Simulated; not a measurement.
# What B3LYP and MP2 cost for C2H6GaNOSi

C2H6GaNOSi has 12 atoms, and is taken here as neutral and with spin multiplicity 3, which need not be its ground state. A run at the MP2/def2-mTZVP level (157 basis functions) finished in 22 s, on 2 threads of an AMD EPYC 7R13 (Zen 3). Every run below took under a minute.

Neighbour distances include: Ga–Si 2.84 Å, Ga–O 1.84 Å, Ga–C 1.91 Å, Si–O 1.62 Å. Single point, computed with an electronic-structure code. Settings: pcseg-2 (281 functions); unrestricted; scalar-relativistic. B3LYP-D3(BJ)-ATM took 2.6 s on one NVIDIA H100 GPU and 2 threads of an AMD EPYC 7R13 (Zen 3). Result: energy −2440.11613 hartree.

Another geometry was used too. Neighbour distances include: Ga–Si 2.82 Å, Ga–O 1.95 Å, Ga–C 1.84 Å, Si–O 1.60 Å. The geometry need not be a minimum. Single point with forces, run with an electronic-structure code. Settings: def2-mTZVP (157 functions); unrestricted. MP2 (18 frozen orbitals) took 22 s on 2 threads of an AMD EPYC 7R13 (Zen 3). Result: energy −2421.51634 hartree, correlation energy −0.89518 hartree.

The MP2/def2-mTZVP run was launched with `dft run in.yaml --threads 2 --pin off --events-out ev --progress --plain --max-ram 20480MiB --backend cpu`.

Times are wall-clock times, each measured once on a host shared with other jobs, which makes it rough. Other jobs may have used the GPU too. The times of the program are those of a development build of December 2026. Unless noted, its times include a search for a lower state from other starts. The results hold for the settings shown, and need not be converged.
